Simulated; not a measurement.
# What LDA and CCSD(T) cost for BSnNH6

BSnNH6 (SMILES N[BH][SnH3]) has 9 atoms, and is taken here as neutral and with spin multiplicity 1. A run at the CCSD(T)/def2-TZVPP level (196 basis functions) took 98 s, on 2 threads of an Arm Neoverse V2. Every run below took under five minutes.

Neighbour distances include: B–Sn 2.25 Å, B–N 1.38 Å, Sn–H 1.71 to 1.72 Å, N–H 1.01 Å. Single points, run with an electronic-structure code. Settings: core potential. Each run used 2 threads of an Arm Neoverse V2.

| Method | Basis | Energy (hartree) | Correlation energy (hartree) | HOMO–LUMO gap (eV) | Dipole (D) | Wall time | Notes |
| --- | --- | --- | --- | --- | --- | --- | --- |
| LDA | def2-TZVPP (196 functions) | −296.42968 | – | 4.73 | – | 1.3 s |  |
| revPBE-D4 | def2-TZVPP (196 functions) | −297.58582 | – | 4.88 | – | 2.2 s |  |
| B97M-V | def2-TZVPP (196 functions) | −297.55720 | – | 5.34 | – | 10 s |  |
| r²SCAN-D4 | def2-TZVPP (196 functions) | −297.58014 | – | 5.33 | 2.95 | 4.8 s | also forces |
| BHLYP-D4 | def2-TZVPP (196 functions) | −297.44059 | – | 8.88 | – | 3.0 s |  |
| HSE06-D4 | def2-TZVPP (196 functions) | −297.44835 | – | 6.10 | – | 3.2 s |  |
| PBE0-D4 | def2-TZVPP (196 functions) | −297.45592 | – | 6.87 | – | 2.9 s |  |
| B2PLYP | def2-TZVPP (196 functions) | −297.26476 | – | – | – | 6.0 s | 6 frozen orbitals |
| MP2 | def2-QZVPP (376 functions) | −296.91890 | −0.89333 | – | – | 19 s | 6 frozen orbitals |
| RPA@PBE | def2-TZVPP (196 functions) | −297.03536 | −1.05642 | – | – | 6.0 s | 6 frozen orbitals |
| CCSD(T) | def2-TZVPP (196 functions) | −296.73065 | −0.71084 | – | – | 98 s | 6 frozen orbitals |

With matching settings and hardware, B2PLYP/def2-TZVPP took about 4.6 times as long as LDA/def2-TZVPP, RPA@PBE/def2-TZVPP about 4.6 times and CCSD(T)/def2-TZVPP about 75 times. No ratio to LDA/def2-TZVPP is drawn for r²SCAN-D4/def2-TZVPP or MP2/def2-QZVPP, since the runs differ in settings.

The CCSD(T)/def2-TZVPP run was launched with `dft run in.yaml --threads 2 --pin off --events-out ev --progress --plain --max-ram 4352MiB`.

Times are wall-clock times, each measured once on a host shared with other jobs, which makes it rough. The program was a development build of December 2026, and later builds may differ in speed. Unless noted, its times include a search for a lower state from other starts. The results hold for the settings shown, and need not be converged.
